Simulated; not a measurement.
# C2H6F2MoN2: results and run times by method

C2H6F2MoN2 (SMILES C[N]=[Mo]([F])([F])=[N]C) has 13 atoms, and is taken here as neutral and with spin multiplicity 1. A run at the CCSD(T)/def2-TZVPP level (326 basis functions) took 32 s, on one NVIDIA H100 GPU and 2 threads of an AMD EPYC 7R13 (Zen 3).

Neighbour distances: Mo–F 1.87 Å, Mo–N 1.72 Å, C–N 1.42 Å, C–H 1.09 Å. Single points, computed with an electronic-structure code. Settings: core potential. Each one ran with one NVIDIA H100 GPU and 2 threads of an AMD EPYC 7R13 (Zen 3).

| Method | Basis | Energy (hartree) | Correlation energy (hartree) | HOMO–LUMO gap (eV) | Dipole (D) | Wall time | Notes |
| --- | --- | --- | --- | --- | --- | --- | --- |
| LDA | def2-TZVPP (326 functions) | −454.55006 | – | 3.83 | – | 11 s |  |
| BLYP-D4 | def2-TZVPP (326 functions) | −457.48334 | – | 3.85 | – | 6.0 s |  |
| B97M-V | def2-TZVPP (326 functions) | −457.45914 | – | 4.27 | – | 8.0 s |  |
| r²SCAN-D4 | def2-TZVPP (326 functions) | −457.40397 | – | 4.21 | 3.77 | 10 s | also forces |
| HSE06-D4 | def2-TZVPP (326 functions) | −457.09515 | – | 5.17 | – | 9.5 s |  |
| PBE0-D4 | def2-TZVPP (326 functions) | −457.11398 | – | 5.94 | – | 11 s |  |
| r²SCAN0-D4 | def2-TZVPP (326 functions) | −457.26875 | – | 6.16 | – | 11 s |  |
| B2PLYP | def2-TZVPP (326 functions) | −457.20368 | – | – | – | 13 s | 6 frozen orbitals |
| MP2 | def2-QZVPP (603 functions) | −456.81669 | −2.03685 | – | – | 22 s | 6 frozen orbitals |
| RPA@PBE | def2-TZVPP (326 functions) | −457.40130 | −2.75315 | – | – | 17 s | 6 frozen orbitals |
| CCSD(T) | def2-TZVPP (326 functions) | −456.68055 | −1.92370 | – | – | 32 s | 6 frozen orbitals |

No ratio to LDA/def2-TZVPP is drawn for the higher levels, because of different settings or a GPU on a shared host.

The CCSD(T)/def2-TZVPP run was launched with `dft run in.yaml --threads 2 --pin off --events-out ev --progress --plain --max-ram 32768MiB --backend cuda --devices 0, --max-vram 18GiB`.

Times are wall-clock times, each measured once on a shared host, where other jobs can slow it. Other jobs may have used the GPU too. The program was a development build of December 2026, and later builds may differ in speed. Unless noted, its times include a search for a lower state from other starts. Results belong to these settings; their convergence is not shown here.
